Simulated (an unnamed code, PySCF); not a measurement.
# The cost of calculations on TeF6

TeF6 (SMILES F[Te](F)(F)(F)(F)F) has 7 atoms, and is taken here as neutral and with spin multiplicity 3, which need not be its ground state. A run at the CCSD(T)/def2-SVP level (110 basis functions) needed 10 min in the unnamed code, on 2 threads of an AMD EPYC (Zen 3).

Neighbour distances: Te–F 1.99 Å. Single point, run with the unnamed code. Settings: def2-SVP (110 functions); unrestricted; core potential. CCSD(T) (10 frozen orbitals) took 10 min on 2 threads of an AMD EPYC (Zen 3). Result: energy −864.12775 hartree, correlation energy −1.29440 hartree.

Another geometry was used too. Neighbour distances: Te–F 1.85 Å. Single point, computed with PySCF 2.14.0. Settings: def2-TZVP (236 functions); unrestricted; density fitting; core potential; B3LYP-D4. Result: energy −867.24281 hartree.

The CCSD(T)/def2-SVP run was launched with `dft run input.yaml --threads 2 --pin off --max-ram 4350MiB --events-out events.jsonl --progress --plain --runs-dir runs`.

Times are wall-clock times, each measured once on a host shared with other jobs, which makes it rough. The times of the unnamed code are those of a development build of December 2026. Unless noted, its times include a search for a lower state from other starts. Results belong to these settings; their convergence is not shown here.
